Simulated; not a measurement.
# GaBSiHO: results and run times by method

GaBSiHO has 5 atoms, and is taken here with a charge of +1 and with spin multiplicity 1. A run at the CCSD(T)/def2-TZVP level (153 basis functions) needed 1.9 min, on 1 thread of an AMD EPYC (Zen 3). Every run below took under five minutes.

Neighbour distances include: Ga–O 2.20 Å, Si–O 1.87 Å, B–Si 1.96 Å, B–O 1.38 Å. Single points, run with an electronic-structure code. Each one ran with 1 thread of an AMD EPYC (Zen 3).

| Method | Basis | Energy (hartree) | Correlation energy (hartree) | HOMO–LUMO gap (eV) | Wall time | Notes |
| --- | --- | --- | --- | --- | --- | --- |
| PBE0 | def2-TZVPD (183 functions) | −2314.32869 | – | 3.70 | 22 s | also forces |
| CCSD(T) | def2-TZVP (153 functions) | −2312.78601 | −0.64054 | – | 1.9 min | 16 frozen orbitals |

No cost ratio is given, since the runs differ in settings.

Another geometry was used too. Neighbour distances include: Ga–O 2.09 Å, Si–O 1.83 Å, B–Si 1.95 Å, B–O 1.34 Å. Single point, run with an electronic-structure code. Settings: def2-SVP (83 functions); no search from other starts. r²SCAN-D4 took 4.2 s on 1 thread of an AMD EPYC (Zen 3). Result: energy −2314.25387 hartree, HOMO–LUMO gap 2.40 eV.

The CCSD(T)/def2-TZVP run was launched with `dft run input.yaml --threads 1 --pin off --max-ram 2610MiB --events-out events.jsonl --progress --plain --runs-dir runs`.

Times are wall-clock times, each measured once on a shared host, where other jobs can slow it. The program was a development build of December 2026, and later builds may differ in speed. Unless noted, its times include a search for a lower state from other starts. The results hold for the settings shown, and need not be converged.
